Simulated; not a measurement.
# CH5AlBN at 6 levels of theory: results, times and hardware

CH5AlBN has 9 atoms, and is taken here as neutral and with spin multiplicity 1. A run at the CCSD(T)/def2-TZVPP level (205 basis functions) finished in 57 s, on 2 threads of an Arm Neoverse V2. Every run below took under a minute.

Neighbour distances include: Al–N 2.13 Å, Al–C 1.94 Å, C–N 1.26 Å, B–N 1.37 Å. Single points, computed with an electronic-structure code. Settings: def2-TZVPP (205 functions). Each one ran with 2 threads of an Arm Neoverse V2.
- PBE-D4: 2.2 s; energy −362.87270 hartree
- r²SCAN-D4: 4.4 s; energy −363.07085 hartree
- B3LYP-D4: 2.5 s; energy −363.21616 hartree
- PBE0-D4: 2.8 s; energy −362.90571 hartree, HOMO–LUMO gap 6.14 eV
- ωB97M-V: 9.5 s; energy −363.09511 hartree
- CCSD(T) (8 frozen orbitals): 57 s; energy −362.46594 hartree, correlation energy −0.60939 hartree

On like hardware and at like settings, r²SCAN-D4 took about 1.9 times as long as PBE-D4, ωB97M-V about 4.2 times and CCSD(T) about 25 times.

The CCSD(T) run was launched with `dft run in.yaml --threads 2 --pin off --events-out ev --progress --plain --max-ram 4352MiB`.

Times are wall-clock times, each measured once on a shared host, where other jobs can slow it. The times of the program are those of a development build of December 2026. Unless noted, its times include a search for a lower state from other starts. Results belong to these settings; their convergence is not shown here.
